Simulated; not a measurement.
What PBE and CCSD(T) cost for BH2S

BH2S has 4 atoms, and is taken here with a charge of −1 and with spin multiplicity 1. A run at the CCSD(T)/def2-TZVPPD level (122 basis functions) finished in 2.3 s, on 2 threads of an Arm Neoverse V1. Every run below took under ten seconds.

Neighbour distances: B–S 1.74 Å, B–H 1.22 Å. Single points, run with an electronic-structure code. Settings: def2-TZVPPD (122 functions). Each one ran with 2 threads of an Arm Neoverse V1.

Method     Energy (hartree)  Correlation energy (hartree)  HOMO–LUMO gap (eV)  Wall time  Notes
PBE-D4     −424.10450        –                             –                   0.80 s
r²SCAN-D4  −424.27343        –                             –                   1.8 s
B3LYP-D4   −424.35268        –                             –                   1.1 s
PBE0-D4    −424.14273        –                             3.99                0.95 s
ωB97M-V    −424.27948        –                             –                   3.6 s
CCSD(T)    −423.77593        −0.34033                      –                   2.3 s      6 frozen orbitals

With matching settings and hardware, ωB97M-V took about 2.1 times as long as r²SCAN-D4, and CCSD(T) about 1.3 times. No ratio to r²SCAN-D4 is drawn for PBE0-D4, because of a very short run.

Neighbour distances at the start: B–S 1.71 Å, B–H 1.21 Å. Geometry optimisations, computed with an electronic-structure code.

Method   Basis                       Energy (hartree)  Wall time  Hardware                    Notes
r²SCAN   def2-SVP (42 functions)     −424.09709        5.1 s      1 thread, Arm Neoverse V1   no search from other starts
PBE0-D4  def2-TZVPD (101 functions)  −424.14237        6.5 s      2 threads, Arm Neoverse V1

No ratio is drawn from the two times, since the runs differ in hardware and settings.

The CCSD(T)/def2-TZVPPD run was launched with:
    dft run in.yaml --threads 2 --pin off --events-out ev --progress --plain --max-ram 4352MiB

Each time is the wall time of a single run on a host shared with other jobs, which makes it rough. The times of the program are those of a development build of December 2026. Unless noted, its times include a search for a lower state from other starts. Results belong to these settings; their convergence is not shown here.
